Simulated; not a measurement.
# Timings for Al2N3: PBE and r²SCAN

The system is a crystal of composition Al2N3. A run at the r²SCAN level (10 atoms, 12×12×2 k mesh) finished in 35 s, on 1 thread of an Intel Xeon at 2.5 GHz (Skylake/Cascade Lake). Every run below took under a minute.

Cell: 10 atoms, space group P-3m1, edges of 3.258, 3.258 and 15.699 Å, angles of 90°, 90° and 120°, 14.43 Å³ per atom. Single points with forces and stress, run with an electronic-structure code. Settings: no spin polarisation. Each run used 1 thread of an Intel Xeon at 2.5 GHz (Skylake/Cascade Lake).

| Method | Basis | k mesh | Gap (eV) | Pressure (GPa) | Largest force (eV/Å) | Wall time |
| --- | --- | --- | --- | --- | --- | --- |
| PBE | PAW, 420 eV | 6×6×1 | 1.89 | 0.0 | 0.001 | 3.3 s |
| r²SCAN | PAW, 500 eV | 12×12×2 | 2.24 | −3.5 | 1.236 | 35 s |

No cost ratio is given, since the runs differ in settings.

The r²SCAN run was launched with `dft run input.yaml --threads 1 --pin off --max-ram 2560MiB --backend cpu --events-out ev --progress --plain --runs-dir out`.

Each time is the wall time of a single run on a shared host, where other jobs can slow it. The times of the program are those of a development build of December 2026. Gaps are read on the k mesh, which can miss the band edges. Results belong to these settings; their convergence is not shown here.
